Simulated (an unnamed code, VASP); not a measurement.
# YbSe: results and run times by method

The system is a crystal of composition YbSe. A run at the B3LYP level (2 atoms, 6×6×6 k mesh) took 20 s in the unnamed code, on 4 threads of an Arm Neoverse V2.

Cell: 2 atoms, space group Fm-3m, edges of 4.149 Å, angles of 60°, 25.24 Å³ per atom. Single points with forces and stress, computed with the unnamed code. Settings: no spin polarisation.

| Method | Basis | k mesh | Gap (eV) | Pressure (GPa) | Wall time | Hardware | Notes |
| --- | --- | --- | --- | --- | --- | --- | --- |
| PBE | PAW, 420 eV | 8×8×8 | none | −0.3 | 0.92 s | 4 threads, Arm Neoverse V1 |  |
| revPBE-D4 | PAW, 420 eV | 8×8×8 | none | −2.2 | 1.1 s | 4 threads, Arm Neoverse V1 |  |
| r²SCAN | PAW, 500 eV | 6×6×6 | none | −1.2 | 2.1 s | 4 threads, Arm Neoverse V2 | also DOS, populations and fields on a grid |
| B3LYP | PAW, 420 eV | 6×6×6 | 1.41 | 5.0 | 20 s | 4 threads, Arm Neoverse V2 | also DOS, populations and fields on a grid |

No ratio to PBE is drawn for r²SCAN or B3LYP, since the runs differ in hardware and settings.

Starting cell: 2 atoms, space group Fm-3m, edges of 4.234 Å, angles of 60°, 26.84 Å³ per atom. Relaxation of cell and atoms, computed with VASP 6.6.1. Settings: plane waves to 600 eV with PAW (Se, Yb); a 7×7×7 k mesh; no spin polarisation. r²SCAN result: relaxed volume 24.56 Å³/atom, no gap.

The B3LYP run was launched with `dft run input.yaml --threads 4 --pin off --max-ram 6144MiB --backend cpu --events-out ev --progress --plain --runs-dir out`.

Times are wall-clock times, each measured once on a shared host, where other jobs can slow it. The times of the unnamed code are those of a development build of December 2026. Gaps are read on the k mesh, which can miss the band edges. The results hold for the settings shown, and need not be converged.
